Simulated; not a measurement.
# How long does PBE0 take for C20H12ClN4Sc?

C20H12ClN4Sc has 38 atoms, and is taken here with a charge of +1 and with spin multiplicity 2. A run at the PBE0-D4/def2-TZVP level (898 basis functions) took 13 s, on one NVIDIA H100 GPU and 2 threads of an AMD EPYC 7R13 (Zen 3). Every run below took under a minute.

Neighbour distances include: Sc–Cl 2.30 Å, Sc–N 2.18 Å, C–N 1.38 Å, C–C 1.38 to 1.45 Å. Single points, computed with an electronic-structure code. Settings: def2-TZVP (898 functions); unrestricted; no search from other starts; density fitting. Hardware for each run: one NVIDIA H100 GPU and 2 threads of an AMD EPYC 7R13 (Zen 3).

| Method | Energy (hartree) | Wall time | Notes |
| --- | --- | --- | --- |
| BLYP-D4 | −2209.45220 | 11 s | started from an earlier run |
| PBE-D4 | −2208.10197 | 9.0 s | started from an earlier run |
| PBE0-D4 | −2208.20170 | 13 s |  |

No ratio to PBE-D4 is drawn for PBE0-D4, since the runs differ in settings.

The PBE0-D4 run was launched with `dft run in.yaml --threads 2 --pin off --events-out ev --progress --plain --max-ram 22528MiB --backend cuda --devices 0, --max-vram 18GiB`.

Times are wall-clock times, each measured once on a host shared with other jobs, which makes it rough. Other jobs may have used the GPU too. The times of the program are those of a development build of December 2026. The results hold for the settings shown, and need not be converged.
